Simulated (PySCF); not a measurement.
# C8H9N at 3 levels of theory: results, times and hardware

C8H9N (SMILES C=NC1C=CC=CC=C1) has 18 atoms, and is taken here as neutral and with spin multiplicity 1. An NMR calculation at the PBE0/pcSseg-1 level (198 basis functions) finished in 41 s in PySCF, on 1 thread of an Arm Neoverse V1. Every run below took under a minute.

Neighbour distances: C–N 1.25 to 1.45 Å, C–C 1.34 to 1.50 Å, C–H 1.08 to 1.10 Å. NMR calculations, computed with PySCF 2.14.0 (with in-house routines). Settings: density fitting.
- KT2 (pcSseg-1, 198 functions): 27 s on 1 thread of an AMD EPYC 9R45 (Zen 5); mean C shielding 67.9 ppm, mean H shielding 25.29 ppm, HOMO–LUMO gap 3.64 eV
- KT3 (STO-3G, 54 functions; also field gradients, a triplet excitation and fields on a grid): 11 s on 1 thread of an AMD EPYC 9R45 (Zen 5); mean C shielding 138.8 ppm, mean H shielding 27.38 ppm, HOMO–LUMO gap 3.76 eV
- PBE0 (pcSseg-1, 198 functions): 41 s on 1 thread of an Arm Neoverse V1; mean C shielding 60.5 ppm, mean H shielding 25.23 ppm, HOMO–LUMO gap 5.59 eV

No ratio to KT2/pcSseg-1 is drawn for PBE0/pcSseg-1, since the runs differ in hardware.

Each time is the wall time of a single run on a shared host, where other jobs can slow it. Results belong to these settings; their convergence is not shown here.
